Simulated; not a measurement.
# Timings for GeSi64C63: PBE, HSE06 and more

The system is a supercell of composition GeSi64C63 with a charge of +1 per cell. A run at the HSE06 level (128 atoms, 1×1×1 shifted k mesh) finished in 91 s, on one NVIDIA H100 GPU and 4 threads of an AMD EPYC 7R13 (Zen 3), building on an earlier run. Every run below took under five minutes.

Cell: 128 atoms, edges of 12.388 Å, angles of 60°, 10.50 Å³ per atom. Single points with forces, computed with an electronic-structure code. Settings: spin-polarised; total moment held. Each run used one NVIDIA H100 GPU and 4 threads of an AMD EPYC 7R13 (Zen 3).
- PBE (plane waves to 420 eV with PAW (an earlier set); 2×2×2 shifted mesh; started from an earlier run; also populations, field gradients and analysis of states): 36 s; no gap, largest force 0.515 eV/Å, net moment 1.00 μB
- r²SCAN (plane waves to 500 eV with PAW (an earlier set); 2×2×2 shifted mesh): 16 s; no gap, largest force 0.544 eV/Å, net moment 1.00 μB
- HSE06 (plane waves to 420 eV with PAW (an earlier set); 1×1×1 shifted mesh; started from an earlier run; also populations, field gradients and analysis of states): 91 s; largest force 0.288 eV/Å

No ratio to PBE is drawn for r²SCAN or HSE06, since the runs differ in settings. At one k point in this cell, the results of HSE06 may be off.

Times are wall-clock times, each measured once on a shared host, where other jobs can slow it. Other jobs may have used the GPU too. The times of the program are those of a development build of December 2026. With spin, its times can include a search for a lower state. Results belong to these settings; their convergence is not shown here.
